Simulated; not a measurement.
# C4H10Cl2O2Zr at 3 levels of theory: results, times and hardware

C4H10Cl2O2Zr has 19 atoms, and is taken here with a charge of +1 and with spin multiplicity 2. A run at the PBE-QIDH/def2-TZVP level (360 basis functions) took 27 s, on one NVIDIA H100 GPU and 2 threads of an AMD EPYC 7R13 (Zen 3), building on an earlier run. Every run below took under a minute.

Neighbour distances include: Zr–Cl 2.37 Å, Zr–O 1.89 Å, C–O 1.40 Å, C–C 1.51 Å. Single points, computed with an electronic-structure code. Settings: def2-TZVP (360 functions); unrestricted; no search from other starts; core potential. Each one ran with one NVIDIA H100 GPU and 2 threads of an AMD EPYC 7R13 (Zen 3).

| Method | Energy (hartree) | Wall time | Notes |
| --- | --- | --- | --- |
| PBE-D4 | −1275.72753 | 11 s | started from an earlier run |
| PBE0-D4 | −1275.77051 | 25 s |  |
| PBE-QIDH | −1275.43977 | 27 s | 16 frozen orbitals; started from an earlier run |

No ratio to PBE-D4 is drawn for PBE0-D4 or PBE-QIDH, because of different settings or a start from an earlier run.

The PBE-QIDH run was launched with `dft run in.yaml --threads 2 --pin off --events-out ev --progress --plain --max-ram 32768MiB --backend cuda --devices 0, --max-vram 18GiB`.

Each time is the wall time of a single run on a host shared with other jobs, which makes it rough. Other jobs may have used the GPU too. The program was a development build of December 2026, and later builds may differ in speed. Results belong to these settings; their convergence is not shown here.
